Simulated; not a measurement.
# SiAsH3 at 13 levels of theory: results, times and hardware

SiAsH3 has 5 atoms, and is taken here with a charge of +1 and with spin multiplicity 2. A run at the full CI/STO-3G level (30 basis functions) needed 1.8 s, on 1 thread of an Arm Neoverse V2.

Neighbour distances: Si–As 2.36 Å, As–H 1.53 Å, Si–H 1.49 Å. Single points, computed with an electronic-structure code. Hardware for each run: 1 thread of an Arm Neoverse V2.

| Method | Basis | Energy (hartree) | Correlation energy (hartree) | Wall time | Notes |
| --- | --- | --- | --- | --- | --- |
| PBE | cc-pVDZ (60 functions) | −2526.27696 | – | 5.5 s | unrestricted |
| r²SCAN | cc-pVDZ (60 functions) | −2526.72480 | – | 12 s | unrestricted; also forces |
| HF | cc-pVDZ (60 functions) | −2524.51430 | – | 3.5 s | unrestricted |
| B3LYP | cc-pVDZ (60 functions) | −2526.83073 | – | 3.5 s | unrestricted |
| BHLYP | cc-pVDZ (60 functions) | −2526.75037 | – | 3.2 s | unrestricted |
| CAM-B3LYP | cc-pVDZ (60 functions) | −2526.88361 | – | 3.9 s | unrestricted |
| B2PLYP | cc-pVDZ (60 functions) | −2526.21514 | – | 3.9 s | 19 frozen orbitals; unrestricted |
| MP2 | def2-mTZVP (67 functions) | −2524.68642 | −0.15742 | 4.8 s | 19 frozen orbitals; restricted open-shell |
| RPA@PBE | cc-pVDZ (60 functions) | −2524.84015 | −0.35971 | 8.5 s | 19 frozen orbitals; unrestricted |
| SC-NEVPT2(3,4) | STO-3G (30 functions) | −2496.45588 | – | 0.84 s | frozen core; restricted open-shell |
| CCSD(T) | cc-pVDZ (60 functions) | −2524.73086 | −0.22358 | 10 s | 19 frozen orbitals; restricted open-shell; also forces |
| CCSDT(Q) | cc-pVDZ (60 functions) | −2524.73310 | −0.21880 | 61 s | 19 frozen orbitals; unrestricted |
| full CI | STO-3G (30 functions) | −2496.48321 | – | 1.8 s | 19 frozen orbitals; restricted open-shell; also forces |

No ratio to PBE/cc-pVDZ is drawn for the higher levels, because of different settings or searches for a lower state. ⟨S²⟩ of the unrestricted determinant reaches 1.10, against 0.75 for a pure spin state. The T1 diagnostic reaches 0.065, so coupled cluster is less dependable here than usual.

The full CI/STO-3G run was launched with `dft run in.yaml --threads 1 --pin off --events-out ev --progress --plain --max-ram 2393MiB`.

Times are wall-clock times, each measured once on a host shared with other jobs, which makes it rough. The times of the program are those of a development build of December 2026. Unless noted, its times include a search for a lower state from other starts. Results belong to these settings; their convergence is not shown here.
